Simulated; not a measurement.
# The cost of calculations on CdCl2

CdCl2 has 3 atoms, and is taken here as neutral and with spin multiplicity 1. A run at the CCSD(T)/def2-TZVPP level (140 basis functions) took 6.5 s, on 4 threads of an Arm Neoverse V2, building on an earlier run.

Neighbour distances: Cd–Cl 2.55 Å, Cl–Cl 2.19 Å. Single points, run with an electronic-structure code. Settings: no search from other starts; core potential; started from an earlier run. Hardware for each run: 4 threads of an Arm Neoverse V2.
- PBE-D4 (def2-TZVP, 114 functions; also forces): 0.75 s; energy −1087.82692 hartree, HOMO–LUMO gap 2.15 eV, dipole 4.43 D
- r²SCAN-D4 (def2-TZVP, 114 functions): 1.7 s; energy −1088.17897 hartree, HOMO–LUMO gap 2.23 eV
- LC-ωPBE (def2-TZVP, 114 functions): 0.90 s; energy −1087.91394 hartree, HOMO–LUMO gap 6.77 eV
- PBE0-D4 (def2-TZVP, 114 functions): 0.75 s; energy −1087.87224 hartree, HOMO–LUMO gap 3.33 eV
- B2PLYP (def2-TZVP, 114 functions; 10 frozen orbitals): 1.6 s; energy −1087.77368 hartree
- CCSD(T) (def2-TZVPP, 140 functions; 10 frozen orbitals): 6.5 s; energy −1086.99255 hartree, correlation energy −1.15146 hartree

No ratio to PBE-D4/def2-TZVP is drawn for the higher levels, since the runs differ in settings.

The CCSD(T)/def2-TZVPP run was launched with `dft run in.yaml --threads 4 --pin off --events-out ev --progress --plain --max-ram 3916MiB`.

Each time is the wall time of a single run on a host shared with other jobs, which makes it rough. The times of the program are those of a development build of December 2026. Results belong to these settings; their convergence is not shown here.
